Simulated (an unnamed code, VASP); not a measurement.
# How long does HSE06 take for Ti11Sn13O48?

The system is a periodic cell of composition Ti11Sn13O48. A run at the HSE06 level (72 atoms, 1×1×1 k mesh) finished in 26 min in VASP, on one NVIDIA H100 GPU and 1 MPI rank on an Intel Xeon Platinum 8481C (Sapphire Rapids).

Cell: 72 atoms, space group P1, edges of 9.395, 9.395 and 9.301 Å, angles of 90°, 11.40 Å³ per atom. Single point with forces, stress and fields on a grid, computed with VASP 6.6.1. Settings: plane waves to 520 eV with PAW (O, Sn_d, Ti_sv); a 1×1×1 k mesh; no spin polarisation. HSE06 (PRECFOCK = Fast) took 26 min on one NVIDIA H100 GPU and 1 MPI rank on an Intel Xeon Platinum 8481C (Sapphire Rapids). Result: gap 3.78 eV, pressure −1.7 GPa, largest force 0.195 eV/Å.

The time of HSE06 includes a first step with PBE, which took 2.3 min.

Starting cell: 72 atoms, edges of 9.382, 9.382 and 9.276 Å, angles of 90°, 11.34 Å³ per atom. Relaxation of the atoms and part of the cell, run with the unnamed code. Further output: populations. Settings: plane waves to 420 eV with PAW; a 1×1×1 shifted k mesh; no spin polarisation; symmetry off; PBEsol. Result: relaxed volume 11.40 Å³/atom, gap 2.38 eV.

Each step of the HSE06 run was launched with `mpirun -np 1 vasp_gam > vasp.out`.

Each time is the wall time of a single run on a host shared with other jobs, which makes it rough. Other jobs may have used the GPU too. The unnamed code was a development build of December 2026. Gaps are read on the k mesh, which can miss the band edges. The results hold for the settings shown, and need not be converged.
